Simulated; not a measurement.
# Hg2I at 2 levels of theory: results, times and hardware

The system is a crystal of composition Hg2I. A run at the r²SCAN level (3 atoms, 12×12×6 k mesh) took 39 s, on 1 thread of an Arm Neoverse V2. Every run below took under five minutes.

Cell: 3 atoms, space group P-3m1, edges of 4.421, 4.421 and 5.831 Å, angles of 90°, 90° and 120°, 32.91 Å³ per atom. Single points with forces and stress, run with an electronic-structure code. Settings: a 12×12×6 k mesh; no spin polarisation. Each run used 1 thread of an Arm Neoverse V2.
- PBE (plane waves to 420 eV with PAW; also bands on a path, DOS, Bader charges, populations and fields on a grid): 61 s; no gap, pressure 0.0 GPa, largest force 0.003 eV/Å
- r²SCAN (plane waves to 500 eV with PAW): 39 s; no gap, pressure −1.2 GPa, largest force 0.169 eV/Å

No ratio is drawn from the two times, since the runs differ in settings.

The r²SCAN run was launched with `dft run input.yaml --threads 1 --pin off --max-ram 2560MiB --backend cpu --events-out ev --progress --plain --runs-dir out`.

Times are wall-clock times, each measured once on a host shared with other jobs, which makes it rough. The program was a development build of December 2026, and later builds may differ in speed. Results belong to these settings; their convergence is not shown here.
